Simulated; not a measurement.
# AlN3H6: results and run times by method

AlN3H6 has 10 atoms, and is taken here as neutral and with spin multiplicity 3, which need not be its ground state. A run at the CCSD(T)/def2-TZVPP level (219 basis functions) needed 42 s, on one NVIDIA H100 GPU and 1 thread of an AMD EPYC 7R13 (Zen 3). Every run below took under five minutes.

Neighbour distances: Al–N 1.78 Å, N–H 1.01 Å. The geometry need not be a minimum. Single points, run with an electronic-structure code. Settings: unrestricted.

| Method | Basis | Energy (hartree) | Correlation energy (hartree) | Wall time | Hardware | Notes |
| --- | --- | --- | --- | --- | --- | --- |
| PBE | def2-TZVP (166 functions) | −409.97664 | – | 39 s | 1 thread, AMD EPYC 7R13 (Zen 3) |  |
| r²SCAN | def2-TZVP (166 functions) | −410.18840 | – | 79 s | 1 thread, AMD EPYC 7R13 (Zen 3) |  |
| B3LYP | def2-TZVP (166 functions) | −410.33326 | – | 41 s | 1 thread, AMD EPYC 7R13 (Zen 3) |  |
| PBE0 | def2-TZVP (166 functions) | −409.98797 | – | 42 s | 1 thread, AMD EPYC 7R13 (Zen 3) |  |
| ωB97M-V | def2-TZVP (166 functions) | −410.19744 | – | 33 s | 1 thread, AMD EPYC 7R13 (Zen 3) |  |
| B2PLYP | def2-TZVP (166 functions) | −410.03962 | – | 23 s | 1 thread, AMD EPYC 7R13 (Zen 3) | 8 frozen orbitals |
| MP2 | def2-QZVPP (421 functions) | −409.54917 | −0.74113 | 16 s | 1 × NVIDIA H100 + 1 thread, AMD EPYC 7R13 (Zen 3) | 8 frozen orbitals |
| CCSD(T) | def2-TZVPP (219 functions) | −409.53864 | −0.75627 | 42 s | 1 × NVIDIA H100 + 1 thread, AMD EPYC 7R13 (Zen 3) | 8 frozen orbitals |

No ratio to PBE/def2-TZVP is drawn for the higher levels, because of different hardware or settings or searches for a lower state.

The CCSD(T)/def2-TZVPP run was launched with `dft run in.yaml --threads 1 --pin off --events-out ev --progress --plain --max-ram 16896MiB --backend cuda --devices 0, --max-vram 18GiB`.

Times are wall-clock times, each measured once on a shared host, where other jobs can slow it. Other jobs may have used the GPU too. The program was a development build of December 2026, and later builds may differ in speed. Unless noted, its times include a search for a lower state from other starts. The results hold for the settings shown, and need not be converged.
